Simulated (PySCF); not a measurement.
# What LDA and PBE0 cost for C6H6F4

C6H6F4 (SMILES FC(F)C=CC=CC(F)F) has 16 atoms, and is taken here as neutral and with spin multiplicity 1. An NMR calculation at the PBE0/pcSseg-1 level (200 basis functions) needed 60 s in PySCF, on 1 thread of an Intel Xeon Platinum 8375C (Ice Lake). Every run below took under five minutes.

Neighbour distances: C–F 1.35 to 1.36 Å, C–C 1.33 to 1.50 Å, C–H 1.08 to 1.11 Å. NMR calculation with field gradients and fields on a grid, computed with PySCF 2.14.0 (with in-house routines). Settings: pcSseg-1 (200 functions); density fitting. PBE0 took 60 s on 1 thread of an Intel Xeon Platinum 8375C (Ice Lake). Result: mean C shielding 54.3 ppm, mean H shielding 25.11 ppm, HOMO–LUMO gap 5.73 eV.

Another geometry was used too. Neighbour distances: C–F 1.35 Å, C–C 1.34 to 1.50 Å, C–H 1.08 to 1.10 Å. NMR calculation, computed with PySCF 2.14.0 (with in-house routines). Settings: def2-SVP (170 functions); density fitting. LDA took 23 s on 1 thread of an Intel Xeon Platinum 8375C (Ice Lake). Result: mean C shielding 63.6 ppm, mean H shielding 24.70 ppm, HOMO–LUMO gap 3.78 eV.

Times are wall-clock times, each measured once on a shared host, where other jobs can slow it. The results hold for the settings shown, and need not be converged.
